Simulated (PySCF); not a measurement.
# What KT3 and PBE0 cost for C12H9F

C12H9F (SMILES Fc1cccc(-c2ccccc2)c1) has 22 atoms, and is taken here as neutral and with spin multiplicity 1. An NMR calculation at the PBE0/pcSseg-2 level (594 basis functions) took 44 s in PySCF, on 2 threads of an Arm Neoverse V2. Every run below took under a minute.

Neighbour distances: C–F 1.33 Å, C–C 1.39 to 1.48 Å, C–H 1.09 Å. NMR calculations, computed with PySCF 2.14.0 (with in-house routines). Settings: pcSseg-2 (594 functions); density fitting. Each one ran with 2 threads of an Arm Neoverse V2.
- KT3: 27 s; mean C shielding 52.2 ppm, mean H shielding 24.04 ppm, HOMO–LUMO gap 3.89 eV
- PBE0: 44 s; mean C shielding 43.3 ppm, mean H shielding 23.63 ppm, HOMO–LUMO gap 5.58 eV

No ratio is drawn from the two times, since the runs differ in settings.

Each time is the wall time of a single run on a shared host, where other jobs can slow it. Results belong to these settings; their convergence is not shown here.
